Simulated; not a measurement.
# What LDA and CCSD(T) cost for CH4FNO2W

CH4FNO2W (SMILES C[N]=[W](=[O])([OH])[F]) has 10 atoms, and is taken here as neutral and with spin multiplicity 1. A run at the CCSD(T)/def2-TZVPP level (267 basis functions) finished in 5.4 min, on 4 threads of an Intel Xeon Platinum 8488C (Sapphire Rapids). Every run below took under ten minutes.

Neighbour distances include: W–F 1.87 Å, W–O 1.71 to 1.89 Å, W–N 1.74 Å, C–N 1.42 Å. Single points, computed with an electronic-structure code. Settings: core potential. Each run used 4 threads of an Intel Xeon Platinum 8488C (Sapphire Rapids).

| Method | Basis | Energy (hartree) | Correlation energy (hartree) | HOMO–LUMO gap (eV) | Dipole (D) | Wall time | Notes |
| --- | --- | --- | --- | --- | --- | --- | --- |
| LDA | def2-TZVPP (267 functions) | −410.39882 | – | 4.32 | – | 1.2 s |  |
| BLYP-D4 | def2-TZVPP (267 functions) | −412.96671 | – | 4.36 | – | 1.9 s |  |
| B97M-V | def2-TZVPP (267 functions) | −412.91283 | – | 4.86 | – | 7.0 s |  |
| r²SCAN-D4 | def2-TZVPP (267 functions) | −412.88576 | – | 4.78 | 3.61 | 3.8 s | also forces |
| HSE06-D4 | def2-TZVPP (267 functions) | −412.60987 | – | 5.78 | – | 3.0 s |  |
| PBE0-D4 | def2-TZVPP (267 functions) | −412.62604 | – | 6.56 | – | 2.9 s |  |
| r²SCANh-D4 | def2-TZVPP (267 functions) | −412.83148 | – | 5.59 | – | 3.9 s |  |
| B2PLYP | def2-TZVPP (267 functions) | −412.67082 | – | – | – | 5.5 s | 5 frozen orbitals |
| MP2 | def2-QZVPP (486 functions) | −412.28792 | −1.77495 | – | – | 22 s | 5 frozen orbitals |
| RPA@PBE | def2-TZVPP (267 functions) | −412.75611 | −2.36024 | – | – | 9.0 s | 5 frozen orbitals |
| CCSD(T) | def2-TZVPP (267 functions) | −412.15159 | −1.65551 | – | – | 5.4 min | 5 frozen orbitals |

With matching settings and hardware, B2PLYP/def2-TZVPP took about 4.6 times as long as LDA/def2-TZVPP, RPA@PBE/def2-TZVPP about 7.5 times and CCSD(T)/def2-TZVPP about 270 times. No ratio to LDA/def2-TZVPP is drawn for r²SCAN-D4/def2-TZVPP or MP2/def2-QZVPP, since the runs differ in settings.

The CCSD(T)/def2-TZVPP run was launched with `dft run in.yaml --threads 4 --pin off --events-out ev --progress --plain --max-ram 11315MiB`.

Times are wall-clock times, each measured once on a shared host, where other jobs can slow it. The times of the program are those of a development build of December 2026. Unless noted, its times include a search for a lower state from other starts. The results hold for the settings shown, and need not be converged.
